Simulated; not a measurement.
# How long does r²SCAN take for C6H6BCl?

C6H6BCl (SMILES ClBC1=CC2C=CC12) has 14 atoms, and is taken here as neutral and with spin multiplicity 1. A run at the r²SCAN-D4/def2-SVP level (146 basis functions) needed 2.1 s, on 4 threads of an Arm Neoverse V1. Every run below took under ten seconds.

Neighbour distances include: B–Cl 1.70 Å, C–C 1.33 to 1.55 Å, B–C 1.53 Å, C–H 1.07 to 1.08 Å. Single points, computed with an electronic-structure code. Each one ran with 4 threads of an Arm Neoverse V1.

| Method | Basis | Energy (hartree) | Wall time | Notes |
| --- | --- | --- | --- | --- |
| r²SCAN-D4 | def2-SVP (146 functions) | −716.69632 | 2.1 s | no search from other starts |
| HF | STO-3G (50 functions) | −706.78090 | 0.22 s |  |

No cost ratio is given, since the runs differ in settings.

The r²SCAN-D4/def2-SVP run was launched with `dft run input.yaml --threads 4 --pin off --max-ram 7830MiB --events-out events.jsonl --progress --plain --runs-dir runs`.

Times are wall-clock times, each measured once on a host shared with other jobs, which makes it rough. The program was a development build of December 2026, and later builds may differ in speed. Unless noted, its times include a search for a lower state from other starts. Results belong to these settings; their convergence is not shown here.
